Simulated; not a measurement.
# CH2OSSi at 6 levels of theory: results, times and hardware

CH2OSSi has 6 atoms, and is taken here as neutral and with spin multiplicity 1. A run at the CCSD(T)/def2-TZVPP level (174 basis functions) finished in 44 s, on 2 threads of an Intel Xeon Platinum 8259CL (Cascade Lake). Every run below took under a minute.

Neighbour distances include: Si–S 2.49 Å, S–O 1.61 Å, C–S 1.66 Å, Si–O 1.78 Å. Single points, run with an electronic-structure code. Settings: def2-TZVPP (174 functions). Each run used 2 threads of an Intel Xeon Platinum 8259CL (Cascade Lake).

| Method | Energy (hartree) | Correlation energy (hartree) | HOMO–LUMO gap (eV) | Wall time | Notes |
| --- | --- | --- | --- | --- | --- |
| PBE-D4 | −801.79055 | – | – | 2.9 s |  |
| r²SCAN-D4 | −802.11237 | – | – | 5.0 s |  |
| B3LYP-D4 | −802.26386 | – | – | 4.2 s |  |
| PBE0-D4 | −801.83607 | – | 3.57 | 4.6 s |  |
| ωB97M-V | −802.14067 | – | – | 11 s |  |
| CCSD(T) | −801.08264 | −0.75210 | – | 44 s | 12 frozen orbitals |

With matching settings and hardware, r²SCAN-D4 took about 1.7 times as long as PBE-D4, ωB97M-V about 3.8 times and CCSD(T) about 15 times.

The CCSD(T) run was launched with `dft run in.yaml --threads 2 --pin off --events-out ev --progress --plain --max-ram 4352MiB`.

Times are wall-clock times, each measured once on a shared host, where other jobs can slow it. The times of the program are those of a development build of December 2026. Unless noted, its times include a search for a lower state from other starts. Results belong to these settings; their convergence is not shown here.
